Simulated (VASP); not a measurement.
# SrMg: results and run times by method

The system is a crystal of composition SrMg. A run at the r²SCAN level (2 atoms, 15×15×10 k mesh) took 6.6 min in VASP, with 1 MPI rank on an Intel Xeon. Every run below took under ten minutes.

Cell: 2 atoms, space group P-6m2, edges of 4.052, 4.052 and 5.589 Å, angles of 90°, 90° and 120°, 39.73 Å³ per atom. Single points with forces and stress, computed with VASP 6.6.1. Settings: no spin polarisation.

| Method | Basis | k mesh | Gap (eV) | Pressure (GPa) | Wall time | Hardware | Notes |
| --- | --- | --- | --- | --- | --- | --- | --- |
| LDA | PAW (Mg, Sr_sv), 600 eV | 15×15×10 | none | −1.6 | 2.2 min | 1 MPI rank, Intel Xeon Platinum 8481C (Sapphire Rapids) |  |
| PBEsol | PAW (Mg, Sr_sv), 600 eV | 7×7×5 | none | −0.6 | 24 s | 1 MPI rank, Intel Xeon | also fields on a grid |
| r²SCAN | PAW (Mg, Sr_sv), 660 eV | 15×15×10 | none | 0.2 | 6.6 min | 1 MPI rank, Intel Xeon |  |

No ratio to LDA is drawn for r²SCAN, since the runs differ in hardware and settings. The time of r²SCAN includes a first step with PBE, which took 76 s.

Each step of the r²SCAN run was launched with `mpirun -np 1 vasp_std > vasp.out`.

Each time is the wall time of a single run on a host shared with other jobs, which makes it rough. Results belong to these settings; their convergence is not shown here.
